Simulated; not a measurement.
Timings for BH2OF: r²SCAN, CCSD(T) and more

BH2OF (SMILES BOF) has 5 atoms, and is taken here as neutral and with spin multiplicity 1. A run at the CCSD(T)/def2-TZVPP level (121 basis functions) finished in 21 s, on 1 thread of an Intel Xeon at 2.5 GHz (Skylake/Cascade Lake).

Neighbour distances: O–F 1.44 Å, B–O 1.34 Å, B–H 1.20 Å. Single points, run with an electronic-structure code. Each one ran with 1 thread of an Intel Xeon at 2.5 GHz (Skylake/Cascade Lake).

Method   Basis                       Energy (hartree)  Correlation energy (hartree)  HOMO–LUMO gap (eV)  Dipole (D)  Wall time  Notes
PBE0     def2-TZVPD (135 functions)  −200.89251        –                             8.35                1.45        5.4 s      also forces
CCSD(T)  def2-TZVPP (121 functions)  −200.75974        −0.63740                      –                   –           21 s       3 frozen orbitals

No cost ratio is given, since the runs differ in settings.

Another geometry was used too. Neighbour distances: O–F 1.46 Å, B–O 1.30 Å, B–H 1.17 Å. Single point, run with an electronic-structure code. Settings: def2-SVP (52 functions); no search from other starts. r²SCAN-D4 took 1.6 s on 1 thread of an Intel Xeon at 2.5 GHz (Skylake/Cascade Lake). Result: energy −200.75897 hartree.

The CCSD(T)/def2-TZVPP run was launched with:
    dft run input.yaml --threads 1 --pin off --max-ram 2610MiB --events-out events.jsonl --progress --plain --runs-dir runs

Times are wall-clock times, each measured once on a shared host, where other jobs can slow it. The times of the program are those of a development build of December 2026. Unless noted, its times include a search for a lower state from other starts. The results hold for the settings shown, and need not be converged.
